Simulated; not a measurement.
# CHP2: results and run times by method

CHP2 has 4 atoms, and is taken here as neutral and with spin multiplicity 4, which need not be its ground state. A run at the CCSDT(Q)/cc-pVDZ level (55 basis functions) took 2.7 min, on 1 thread of an Arm Neoverse N1. Every run below took under five minutes.

Neighbour distances: C–P 1.66 to 1.75 Å, P–H 1.43 Å. Single points, computed with an electronic-structure code. Settings: cc-pVDZ (55 functions); unrestricted. Each one ran with 1 thread of an Arm Neoverse N1.

| Method | Energy (hartree) | Correlation energy (hartree) | Dipole (D) | Wall time | Notes |
| --- | --- | --- | --- | --- | --- |
| BLYP | −721.23515 | – | – | 4.7 s |  |
| PBE | −720.88399 | – | – | 4.8 s |  |
| r²SCAN | −721.17723 | – | 1.00 | 8.0 s | also forces |
| HF | −719.80801 | – | – | 2.6 s |  |
| B3LYP | −721.28141 | – | – | 3.7 s |  |
| PBE0 | −720.94153 | – | 0.92 | 5.0 s | also forces |
| r²SCAN0 | −721.16249 | – | – | 9.5 s |  |
| B2PLYP | −720.93994 | – | – | 6.0 s | 11 frozen orbitals |
| RPA@PBE | −720.30807 | −0.54234 | – | 9.5 s | 11 frozen orbitals |
| CCSD(T) | −720.15802 | −0.35001 | – | 25 s | 11 frozen orbitals; also forces |
| CCSDT(Q) | −720.16203 | −0.35401 | – | 2.7 min | 11 frozen orbitals |

No ratio to PBE is drawn for the higher levels, because of different settings or searches for a lower state. ⟨S²⟩ of the unrestricted determinant reaches 4.00, against 3.75 for a pure spin state. CCSDT(Q) lies 4.01 millihartree below CCSD(T). The T1 diagnostic reaches 0.049, so coupled cluster is less dependable here than usual.

Another geometry was used too. Neighbour distances: C–P 1.66 to 1.77 Å, P–H 1.38 Å. The geometry need not be a minimum. Single points, run with an electronic-structure code. Settings: unrestricted. Each run used 1 thread of an Arm Neoverse N1.

| Method | Basis | Energy (hartree) | Correlation energy (hartree) | Wall time | Notes |
| --- | --- | --- | --- | --- | --- |
| PBE | cc-pVDZ (55 functions) | −720.88250 | – | 3.0 s |  |
| MP2 | def2-SVP (55 functions) | −719.83308 | −0.27693 | 1.4 s | 11 frozen orbitals |

No ratio is drawn from the two times, since the runs differ in settings. ⟨S²⟩ of the unrestricted determinant reaches 4.01, against 3.75 for a pure spin state.

The CCSDT(Q)/cc-pVDZ run was launched with `dft run in.yaml --threads 1 --pin off --events-out ev --progress --plain --max-ram 2393MiB`.

Times are wall-clock times, each measured once on a host shared with other jobs, which makes it rough. The times of the program are those of a development build of December 2026. Unless noted, its times include a search for a lower state from other starts. The results hold for the settings shown, and need not be converged.
